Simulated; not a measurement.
# How long does PBE0 take for Ge5?

Ge5 has 5 atoms, and is taken here as neutral and with spin multiplicity 3, which need not be its ground state. A run at the PBE0-D4/def2-TZVP level (240 basis functions) finished in 26 s, on 4 threads of an Arm Neoverse V1. Every run below took under a minute.

Neighbour distances: Ge–Ge 2.46 to 2.61 Å. Single points, run with an electronic-structure code. Settings: def2-TZVP (240 functions); unrestricted; no search from other starts. Hardware for each run: 4 threads of an Arm Neoverse V1.

| Method | Energy (hartree) | Wall time | Notes |
| --- | --- | --- | --- |
| PBE-D4 | −10383.51467 | 10 s | started from an earlier run |
| r²SCAN-D4 | −10385.00401 | 22 s | started from an earlier run |
| PBE0-D4 | −10383.74875 | 26 s |  |

No ratio to PBE-D4 is drawn for r²SCAN-D4 or PBE0-D4, because of different settings or a start from an earlier run.

The PBE0-D4 run was launched with `dft run in.yaml --threads 4 --pin off --events-out ev --progress --plain --max-ram 4787MiB`.

Each time is the wall time of a single run on a shared host, where other jobs can slow it. The times of the program are those of a development build of December 2026. The results hold for the settings shown, and need not be converged.
